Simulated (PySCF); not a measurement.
# What KT3 and PBE0 cost for C5H4ClN

C5H4ClN (SMILES C=C(Cl)C=CC#N) has 11 atoms, and is taken here as neutral and with spin multiplicity 1. An NMR calculation at the PBE0/pcSseg-1 level (146 basis functions) needed 15 s in PySCF, on 1 thread of an Arm Neoverse V2. Every run below took under a minute.

Neighbour distances: C–Cl 1.74 Å, C–N 1.15 Å, C–C 1.33 to 1.44 Å, C–H 1.08 Å. NMR calculations with field gradients, computed with PySCF 2.14.0 (with in-house routines). Settings: density fitting. Each run used 1 thread of an Arm Neoverse V2.

| Method | Basis | Mean C shielding (ppm) | Mean H shielding (ppm) | HOMO–LUMO gap (eV) | Wall time | Notes |
| --- | --- | --- | --- | --- | --- | --- |
| KT3 | pcseg-1 (122 functions) | 69.7 | 25.70 | 3.38 | 9.2 s | continuum solvent, chloroform; also a triplet excitation |
| CAM-B3LYP | pcseg-1 (122 functions) | 61.2 | 25.35 | 7.45 | 12 s | continuum solvent, dichloromethane |
| PBE0 | pcSseg-1 (146 functions) | 53.6 | 25.47 | 5.16 | 15 s | also fields on a grid |

No ratio to KT3/pcseg-1 is drawn for CAM-B3LYP/pcseg-1 or PBE0/pcSseg-1, since the runs differ in settings.

Times are wall-clock times, each measured once on a host shared with other jobs, which makes it rough. The results hold for the settings shown, and need not be converged.
